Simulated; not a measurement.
# CaLa3Hf4 at 2 levels of theory: results, times and hardware

The system is a crystal of composition CaLa3Hf4. A run at the r²SCAN level (8 atoms, 6×6×6 k mesh) finished in 2.1 min, on 1 thread of an Intel Xeon Platinum 8259CL (Cascade Lake). Every run below took under five minutes.

Cell: 8 atoms, space group R-3m, edges of 6.730 Å, angles of 61.2°, 27.66 Å³ per atom. Single points with forces and stress, run with an electronic-structure code. Settings: a 6×6×6 k mesh; no spin polarisation. Hardware for each run: 1 thread of an Intel Xeon Platinum 8259CL (Cascade Lake).

| Method | Basis | Gap (eV) | Pressure (GPa) | Wall time |
| --- | --- | --- | --- | --- |
| PBE | PAW, 420 eV | none | 0.0 | 69 s |
| r²SCAN | PAW, 500 eV | none | −0.4 | 2.1 min |

No cost ratio is given, since the runs differ in settings.

The r²SCAN run was launched with `dft run input.yaml --threads 1 --pin off --max-ram 2560MiB --backend cpu --events-out ev --progress --plain --runs-dir out`.

Each time is the wall time of a single run on a shared host, where other jobs can slow it. The program was a development build of December 2026, and later builds may differ in speed. The results hold for the settings shown, and need not be converged.
